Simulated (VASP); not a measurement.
# Rb2NTe2: results and run times by method

The system is a crystal of composition Rb2NTe2. A run at the HSE06 level (10 atoms, 2×2×2 k mesh) finished in 7.8 min in VASP, with 4 MPI ranks on an AMD EPYC 7R13 (Zen 3).

Cell: 10 atoms, space group Ibam, edges of 6.974, 7.588 and 8.818 Å, angles of 64.5°, 113.3° and 90°, 37.87 Å³ per atom. Single points with forces and stress, computed with VASP 6.6.1. Settings: no spin polarisation.

| Method | Basis | k mesh | Gap (eV) | Pressure (GPa) | Largest force (eV/Å) | Wall time | Hardware | Notes |
| --- | --- | --- | --- | --- | --- | --- | --- | --- |
| PBE | PAW (N, Rb_sv, Te), 600 eV | 6×6×6 | none | −2.3 | 1.810 | 23 min | 1 MPI rank, AMD EPYC (Zen 5) |  |
| HSE06 | PAW (N, Rb_sv, Te), 520 eV | 2×2×2 | none | −3.5 | 2.132 | 7.8 min | 4 MPI ranks, AMD EPYC 7R13 (Zen 3) | PRECFOCK = Fast; also fields on a grid |

No ratio is drawn from the two times, since the runs differ in hardware and settings. The forces show that the atoms are well away from equilibrium. The time of HSE06 includes a first step with PBE, which took 32 s.

Each step of the HSE06 run was launched with `mpirun -np 4 vasp_std > vasp.out`.

Times are wall-clock times, each measured once on a host shared with other jobs, which makes it rough. The 2×2×2 mesh is coarse, and a denser one would cost more. Results belong to these settings; their convergence is not shown here.
